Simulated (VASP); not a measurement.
# The cost of calculations on NaMgSO4F

The system is a crystal of composition NaMgSO4F. A run at the r²SCAN level (16 atoms, 4×4×3 k mesh) took 18 min in VASP, with 1 MPI rank on an Intel Xeon Platinum 8259CL (Cascade Lake).

Cell: 16 atoms, space group C2/c, edges of 5.490, 5.490 and 7.187 Å, angles of 104.5°, 104.5° and 103.8°, 12.02 Å³ per atom. Single points with forces, stress and field gradients, computed with VASP 6.6.1. Settings: plane waves to 520 eV with PAW (F, Mg, Na_pv, O, S); a 4×4×3 k mesh; no spin polarisation. Each run used 1 MPI rank on an Intel Xeon Platinum 8259CL (Cascade Lake).
- PBE: 7.7 min; gap 5.58 eV, pressure 0.0 GPa, largest force 0.160 eV/Å
- r²SCAN: 18 min; gap 6.32 eV, pressure −5.2 GPa, largest force 0.516 eV/Å

On like hardware and at like settings, r²SCAN took about 2.4 times as long as PBE. The gap is 0.74 eV wider with r²SCAN than with PBE. The time of r²SCAN includes a first step with PBE, which took 4.1 min.

Each step of the r²SCAN run was launched with `mpirun -np 1 vasp_std > vasp.out`.

Each time is the wall time of a single run on a shared host, where other jobs can slow it. Gaps are read on the k mesh, which can miss the band edges. Results belong to these settings; their convergence is not shown here.
